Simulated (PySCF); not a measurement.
# How long does TPSS take for CEuO3?

CEuO3 has 5 atoms, and is taken here as neutral and with spin multiplicity 1. A run at the TPSS level (87 basis functions) needed 10 s in PySCF, on 2 threads of an Arm Neoverse V1, building on an earlier run. Every run below took under a minute.

Neighbour distances: Eu–O 2.20 Å, Eu–C 2.66 Å, C–O 1.20 to 1.35 Å. Single points with forces, run with PySCF 2.14.0. Settings: Eu lcecp-0-SVP with ECP53, O def2-SVP, C def2-SVP (87 functions); density fitting; 7 f electrons in the core, outside the multiplicity; started from an earlier run. Each run used 2 threads of an Arm Neoverse V1.
- BLYP: 5.6 s; energy −292.98211 hartree, HOMO–LUMO gap 1.22 eV, dipole 12.02 D
- TPSS: 10 s; energy −293.08097 hartree, HOMO–LUMO gap 1.57 eV, dipole 12.52 D

No cost ratio is given, because of a start from an earlier run.

The TPSS run was launched with `OMP_NUM_THREADS=2 python run.py`.

Times are wall-clock times, each measured once on a shared host, where other jobs can slow it. Results belong to these settings; their convergence is not shown here.
